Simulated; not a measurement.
GeH2Br at 11 levels of theory: results, times and hardware

GeH2Br has 4 atoms, and is taken here as neutral and with spin multiplicity 6, which need not be its ground state. A run at the CCSDT(Q)/cc-pVTZ level (114 basis functions) took 54 s, on one NVIDIA H100 GPU and 2 threads of an AMD EPYC 7R13 (Zen 3).

Neighbour distances: Ge–Br 2.79 Å, Ge–H 1.57 to 1.65 Å. Single points, run with an electronic-structure code. Settings: unrestricted.

Method    Basis                    Energy (hartree)  Correlation energy (hartree)  Wall time  Hardware                                            Notes
PBE       cc-pVTZ (114 functions)  −4651.34286       –                             8.0 s      1 × NVIDIA H100 + 2 threads, AMD EPYC 7R13 (Zen 3)
r²SCAN    cc-pVTZ (114 functions)  −4652.02441       –                             16 s       1 × NVIDIA H100 + 2 threads, AMD EPYC 7R13 (Zen 3)
HF        cc-pVTZ (114 functions)  −4648.67599       –                             37 s       1 thread, AMD EPYC 7R13 (Zen 3)
B3LYP     cc-pVTZ (114 functions)  −4652.11664       –                             18 s       1 × NVIDIA H100 + 2 threads, AMD EPYC 7R13 (Zen 3)
PBE0      cc-pVTZ (114 functions)  −4651.48503       –                             15 s       1 × NVIDIA H100 + 2 threads, AMD EPYC 7R13 (Zen 3)
ωB97M-V   cc-pVTZ (114 functions)  −4651.76362       –                             34 s       1 × NVIDIA H100 + 2 threads, AMD EPYC 7R13 (Zen 3)
B2PLYP    cc-pVTZ (114 functions)  −4651.20183       –                             19 s       1 × NVIDIA H100 + 2 threads, AMD EPYC 7R13 (Zen 3)  28 frozen orbitals
MP2       STO-3G (38 functions)    −4597.07822       −0.01272                      2.0 s      1 thread, Arm Neoverse V2                           28 frozen orbitals
RPA@PBE   cc-pVTZ (114 functions)  −4649.09059       −0.45881                      27 s       1 × NVIDIA H100 + 2 threads, AMD EPYC 7R13 (Zen 3)  28 frozen orbitals
CCSD(T)   cc-pVTZ (114 functions)  −4648.94734       −0.27136                      42 s       1 × NVIDIA H100 + 2 threads, AMD EPYC 7R13 (Zen 3)  28 frozen orbitals
CCSDT(Q)  cc-pVTZ (114 functions)  −4648.94925       −0.27326                      54 s       1 × NVIDIA H100 + 2 threads, AMD EPYC 7R13 (Zen 3)  28 frozen orbitals

No ratio to PBE/cc-pVTZ is drawn for the higher levels, because of different hardware or settings or searches for a lower state. CCSDT(Q)/cc-pVTZ lies 1.91 millihartree below CCSD(T)/cc-pVTZ.

The CCSDT(Q)/cc-pVTZ run was launched with:
    dft run in.yaml --threads 2 --pin off --events-out ev --progress --plain --max-ram 24576MiB --backend cuda --devices 0, --max-vram 18GiB

Each time is the wall time of a single run on a shared host, where other jobs can slow it. Other jobs may have used the GPU too. The program was a development build of December 2026, and later builds may differ in speed. Unless noted, its times include a search for a lower state from other starts. The results hold for the settings shown, and need not be converged.
